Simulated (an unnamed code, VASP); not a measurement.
# The cost of calculations on Cs3TlCl6

The system is a crystal of composition Cs3TlCl6. A relaxation of cell and atoms at the r²SCAN+rVV10 level (10 atoms, 4×4×4 k mesh) finished in 66 s in the unnamed code, on 4 threads of an Intel Xeon 6975P-C (Granite Rapids).

Starting cell: 10 atoms, space group I4/mmm, edges of 8.326 Å, angles of 122°, 122° and 86.5°, 39.46 Å³ per atom. Relaxation of cell and atoms, run with the unnamed code. Further output: fields on a grid. Settings: plane waves to 500 eV with PAW; a 4×4×4 k mesh; no spin polarisation. r²SCAN+rVV10 took 66 s on 4 threads of an Intel Xeon 6975P-C (Granite Rapids). Result: relaxed volume 39.49 Å³/atom, gap 1.90 eV.

The cell is the same as at the start above. Single point with forces and stress, computed with VASP 6.6.1. Settings: plane waves to 500 eV with PAW (Cl, Cs_sv, Tl_d); a 4×4×4 k mesh; no spin polarisation; PBEsol, with 1 MPI rank on an Intel Xeon. Result: gap 1.47 eV, pressure 0.0 GPa, largest force 0.007 eV/Å.

The r²SCAN+rVV10 run was launched with `dft run input.yaml --threads 4 --pin off --max-ram 4608MiB --backend cpu --events-out ev --progress --plain --runs-dir out`.

Each time is the wall time of a single run on a shared host, where other jobs can slow it. The unnamed code was a development build of December 2026, and later builds may differ in speed. Gaps are read on the k mesh, which can miss the band edges. Results belong to these settings; their convergence is not shown here.
